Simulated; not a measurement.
The cost of calculations on Hf30TaO64

The system is a supercell of composition Hf30TaO64 with a charge of −1 per cell. A run at the HSE06 level (95 atoms, 1×1×1 shifted k mesh) finished in 1.8 min, on one NVIDIA GB200 GPU and 8 threads of an Arm Neoverse V2. Every run below took under five minutes.

Cell: 95 atoms, edges of 10.192, 10.353 and 10.541 Å, angles of 90°, 99.6° and 90°, 11.54 Å³ per atom. Single points with forces, populations and analysis of states, computed with an electronic-structure code. Settings: a 1×1×1 shifted k mesh; spin-polarised; symmetry off. Each run used one NVIDIA GB200 GPU and 8 threads of an Arm Neoverse V2.

Method  Basis        Gap (eV)  Largest force (eV/Å)  Net moment (μB)  Wall time
r²SCAN  PAW, 500 eV  0.56      0.812                 2.00             10 s
HSE06   PAW, 420 eV  1.82      1.411                 0.00             1.8 min

No cost ratio is given, since the runs differ in settings. The forces show that the atoms are well away from equilibrium.

The HSE06 run was launched with:
    dft run in.yaml --threads 8 --pin off --max-ram 118750MiB --runs-dir r --events-out ev --progress --plain --backend cuda --devices 0, --max-vram 170GiB

Times are wall-clock times, each measured once on a host shared with other jobs, which makes it rough. Other jobs may have used the GPU too. The program was a development build of December 2026, and later builds may differ in speed. With spin, its times can include a search for a lower state. Gaps lie between the cell's highest filled and lowest empty level on the k mesh. Some runs may not have reached the lowest state. The results hold for the settings shown, and need not be converged.
